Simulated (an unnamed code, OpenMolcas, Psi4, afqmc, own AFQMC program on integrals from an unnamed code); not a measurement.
CH5Ge at 12 levels of theory: results, times and hardware

CH5Ge has 7 atoms, and is taken here as neutral and with spin multiplicity 2. A run at the CCSDT(Q)/cc-pVDZ level (66 basis functions) needed 8.5 s in the unnamed code, on one NVIDIA H100 GPU and 2 threads of an AMD EPYC 7R13 (Zen 3).

Neighbour distances: Ge–C 1.96 Å, Ge–H 1.55 Å, C–H 1.09 Å. Single points, run with the unnamed code. Settings: cc-pVDZ (66 functions); unrestricted.

Method    Energy (hartree)  Correlation energy (hartree)  Wall time  Hardware                                            Notes
PBE       −2117.65098       –                             1.4 s      1 thread, AMD EPYC 7R13 (Zen 3)
r²SCAN    −2117.99694       –                             3.4 s      1 thread, AMD EPYC 7R13 (Zen 3)
HF        −2116.07774       –                             0.91 s     1 thread, AMD EPYC 7R13 (Zen 3)
B3LYP     −2118.08513       –                             2.2 s      1 thread, AMD EPYC 7R13 (Zen 3)
PBE0      −2117.72124       –                             2.2 s      1 thread, AMD EPYC 7R13 (Zen 3)
ωB97M-V   −2117.87838       –                             8.0 s      1 thread, AMD EPYC 7R13 (Zen 3)
B2PLYP    −2117.55945       –                             2.4 s      1 thread, AMD EPYC 7R13 (Zen 3)                     15 frozen orbitals
RPA@PBE   −2116.48986       −0.43908                      1.9 s      1 thread, AMD EPYC 7R13 (Zen 3)                     15 frozen orbitals
CCSD(T)   −2116.35600       −0.27826                      2.7 s      1 thread, AMD EPYC 7R13 (Zen 3)                     15 frozen orbitals
CCSDT(Q)  −2116.35719       −0.27944                      8.5 s      1 × NVIDIA H100 + 2 threads, AMD EPYC 7R13 (Zen 3)  15 frozen orbitals

No ratio to PBE is drawn for the higher levels, because of different hardware or searches for a lower state. CCSDT(Q) lies 1.19 millihartree below CCSD(T).

Another geometry was used too. Neighbour distances: Ge–C 1.96 Å, Ge–H 1.55 Å, C–H 1.10 Å. Single point, run with afqmc (an in-house AFQMC program). Settings: def2-TZVP (109 functions); unrestricted; 13 correlated electrons; integrals made beforehand. AFQMC/CISD (phaseless, with the CISD trial state; statistical error 0.21 millihartree) result: energy −2116.44655 hartree.

Neighbour distances: Ge–C 1.96 Å, Ge–H 1.55 Å, C–H 1.09 Å. Single points, computed with Psi4 1.11. Settings: def2-TZVP (109 functions); unrestricted. Each run used 1 thread of an Intel Xeon 6975P-C (Granite Rapids).

Method   Energy (hartree)  Correlation energy (hartree)  Dipole (D)  Notes
HF       −2116.12522       –                             0.77        also forces
ωB97M-V  −2117.92843       –                             0.78
MP2      −2116.53657       −0.41134                      –           10 frozen orbitals

No ratio to HF is drawn for ωB97M-V or MP2, since the runs differ in settings.

The geometry is the same as just above. Single points, run with OpenMolcas 26.06. Settings: def2-TZVP (109 functions); unrestricted. Each run used 1 thread of an Intel Xeon Platinum 8259CL (Cascade Lake).

Method  Energy (hartree)  Dipole (D)  Notes
PBE     −2117.70208       0.87        also forces
r²SCAN  −2118.04752       0.87
HF      −2116.12522       0.77        also forces
PBE0    −2117.76859       0.83        also forces

With matching settings and hardware, PBE0 took about as long as PBE. No ratio to PBE is drawn for r²SCAN, since the runs differ in settings.

The CCSDT(Q)/cc-pVDZ run was launched with:
    dft run in.yaml --threads 2 --pin off --events-out ev --progress --plain --max-ram 24576MiB --backend cuda --devices 0, --max-vram 18GiB

Each time is the wall time of a single run on a shared host, where other jobs can slow it. Other jobs may have used the GPU too. The times of the unnamed code are those of a development build of December 2026. Unless noted, its times include a search for a lower state from other starts. Results belong to these settings; their convergence is not shown here.
